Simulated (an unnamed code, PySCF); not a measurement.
C3H9NOSi: results and run times by method

C3H9NOSi (SMILES C[SiH2]NC(C)=O) has 15 atoms, and is taken here as neutral and with spin multiplicity 1. A run at the MP2/def2-TZVPP level (323 basis functions) needed 5.4 s in the unnamed code, on 4 threads of an Arm Neoverse V2.

Neighbour distances include: Si–N 1.78 Å, Si–C 1.87 Å, C–O 1.22 Å, C–N 1.37 Å. NMR calculations, computed with PySCF 2.14.0 (with in-house routines). Settings: density fitting. Each one ran with 1 thread of an Arm Neoverse N1.

Method  Basis                     Mean C shielding (ppm)  Mean H shielding (ppm)  HOMO–LUMO gap (eV)  Notes
PBE     pcSseg-2 (349 functions)  113.4                   28.78                   5.06
PBE0    pcSseg-1 (154 functions)  117.5                   28.85                   8.00                continuum solvent, tetrahydrofuran

Neighbour distances include: Si–N 1.78 Å, Si–C 1.87 Å, C–O 1.22 Å, C–N 1.37 Å. Single points, run with the unnamed code. Each run used 4 threads of an Arm Neoverse V2.

Method   Basis                       Energy (hartree)  Correlation energy (hartree)  Wall time  Notes
MP2      def2-TZVPP (323 functions)  −538.33496        −1.07150                      5.4 s      10 frozen orbitals
CCSD(T)  def2-SVP (133 functions)    −537.82508        −0.95242                      14 s       10 frozen orbitals

No cost ratio is given, since the runs differ in settings.

Another geometry was used too. Neighbour distances include: Si–N 1.76 Å, Si–C 1.90 Å, C–O 1.21 Å, C–N 1.35 Å. Single point, run with the unnamed code. Settings: def2-SVP (133 functions); no search from other starts. r²SCAN-D4 took 1.5 s on 4 threads of an Arm Neoverse V2. Result: energy −538.81201 hartree.

The MP2/def2-TZVPP run was launched with:
    dft run input.yaml --threads 4 --pin off --max-ram 7830MiB --events-out events.jsonl --progress --plain --runs-dir runs

Times are wall-clock times, each measured once on a host shared with other jobs, which makes it rough. The times of the unnamed code are those of a development build of December 2026. Unless noted, its times include a search for a lower state from other starts. Results belong to these settings; their convergence is not shown here.
